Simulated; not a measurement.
The cost of calculations on Li2MgBr4

The system is a crystal of composition Li2MgBr4. A run at the HSE06 level (7 atoms, 2×2×4 k mesh) took 50 s, on 4 threads of an Intel Xeon Platinum 8488C (Sapphire Rapids).

Cell: 7 atoms, space group Cmmm, edges of 6.750, 6.750 and 3.865 Å, angles of 90°, 90° and 109.5°, 23.72 Å³ per atom. Single points with forces, stress and bands on a path, run with an electronic-structure code. Settings: no spin polarisation. Each run used 4 threads of an Intel Xeon Platinum 8488C (Sapphire Rapids).

Method  Basis        k mesh  Gap (eV)  Pressure (GPa)  Largest force (eV/Å)  Wall time  Notes
PBE     PAW, 420 eV  4×4×6   4.59      0.7             0.064                 5.7 s
r²SCAN  PAW, 500 eV  4×4×6   5.41      0.0             0.004                 5.4 s
HSE06   PAW, 420 eV  2×2×4   5.81      0.0             0.057                 50 s
PBE0    PAW, 420 eV  2×2×4   6.52      0.0             0.051                 54 s       also fields on a grid

No ratio to PBE is drawn for r²SCAN, HSE06 or PBE0, since the runs differ in settings.

Starting cell: 7 atoms, space group Cmmm, edges of 6.670, 6.670 and 3.825 Å, angles of 90°, 90° and 109.4°, 22.93 Å³ per atom. Relaxation of cell and atoms, run with an electronic-structure code. Settings: plane waves to 500 eV with PAW; a 4×4×6 k mesh; no spin polarisation. r²SCAN+rVV10 took 45 s on 2 threads of an AMD EPYC 7R13 (Zen 3). Result: relaxed volume 23.02 Å³/atom, gap 5.38 eV.

The HSE06 run was launched with:
    dft run input.yaml --threads 4 --pin off --max-ram 5529MiB --backend cpu --events-out ev --progress --plain --runs-dir out

Times are wall-clock times, each measured once on a host shared with other jobs, which makes it rough. The times of the program are those of a development build of December 2026. Gaps are read on the k mesh, which can miss the band edges. The results hold for the settings shown, and need not be converged.
